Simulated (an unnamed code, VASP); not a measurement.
# In5Ga5As5P5: results and run times by method

The system is an interface cell of composition In5Ga5As5P5. A run at the HSE06 level (20 atoms, 4×4×1 k mesh) finished in 28 s in the unnamed code, on one NVIDIA H100 GPU and 4 threads of an AMD EPYC 7R13 (Zen 3).

Cell: 20 atoms, edges of 4.156, 4.156 and 28.303 Å, angles of 90°. Single points with forces, populations and analysis of states, run with the unnamed code. Settings: a 4×4×1 k mesh; no spin polarisation. Hardware for each run: one NVIDIA H100 GPU and 4 threads of an AMD EPYC 7R13 (Zen 3).
- r²SCAN (plane waves to 500 eV with PAW): 4.5 s; gap 0.75 eV, largest force 0.046 eV/Å
- HSE06 (plane waves to 420 eV with PAW): 28 s; gap 1.09 eV, largest force 0.022 eV/Å

No ratio is drawn from the two times, since the runs differ in settings.

Another structure of this composition: 20 atoms, edges of 4.002, 4.002 and 29.401 Å, angles of 90°. Single point with forces and stress, computed with VASP 6.6.1. Settings: plane waves to 400 eV with PAW (As, Ga_d, In_d, P); a 6×6×1 k mesh; no spin polarisation. PBEsol result: gap 0.39 eV, largest force 0.021 eV/Å.

Another structure of this composition, at the start: 20 atoms, edges of 4.007, 5.666 and 40.455 Å, angles of 134.5°, 60.3° and 90°. Relaxation of the atoms and part of the cell, run with the unnamed code. Further output: populations and fields on a grid. Settings: plane waves to 500 eV with PAW; a 7×5×1 k mesh; no spin polarisation. r²SCAN took 11 min on 4 threads of an AMD EPYC 7R43 (Zen 3). Result: gap 0.98 eV.

The HSE06 run was launched with `dft run in.yaml --threads 4 --pin off --max-ram 42750MiB --runs-dir r --events-out ev --progress --plain --backend cuda --devices 0, --max-vram 37GiB`.

Times are wall-clock times, each measured once on a shared host, where other jobs can slow it. Other jobs may have used the GPU too. The unnamed code was a development build of December 2026, and later builds may differ in speed. Gaps lie between the cell's highest filled and lowest empty level on the k mesh. The results hold for the settings shown, and need not be converged.
